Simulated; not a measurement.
How long does CCSD(T) take for SiNH4S?

SiNH4S has 7 atoms, and is taken here with a charge of +1 and with spin multiplicity 1. A run at the CCSD(T)/def2-TZVPP level (171 basis functions) took 18 s, on 2 threads of an Arm Neoverse V2. Every run below took under a minute.

Neighbour distances include: Si–S 2.27 Å, Si–N 1.56 Å, S–H 1.35 Å, Si–H 1.48 Å. Single points, computed with an electronic-structure code. Settings: def2-TZVPP (171 functions). Hardware for each run: 2 threads of an Arm Neoverse V2.

Method     Energy (hartree)  Correlation energy (hartree)  HOMO–LUMO gap (eV)  Wall time  Notes
PBE-D4     −744.19134        –                             –                   1.4 s
r²SCAN-D4  −744.48711        –                             –                   2.8 s
B3LYP-D4   −744.61907        –                             –                   1.9 s
PBE0-D4    −744.24614        –                             6.00                1.8 s
ωB97M-V    −744.50097        –                             –                   6.5 s
CCSD(T)    −743.54472        −0.56266                      –                   18 s       11 frozen orbitals

With matching settings and hardware, r²SCAN-D4 took about 2.0 times as long as PBE-D4, ωB97M-V about 4.8 times and CCSD(T) about 13 times.

The CCSD(T) run was launched with:
    dft run in.yaml --threads 2 --pin off --events-out ev --progress --plain --max-ram 4352MiB

Times are wall-clock times, each measured once on a shared host, where other jobs can slow it. The program was a development build of December 2026, and later builds may differ in speed. Unless noted, its times include a search for a lower state from other starts. The results hold for the settings shown, and need not be converged.
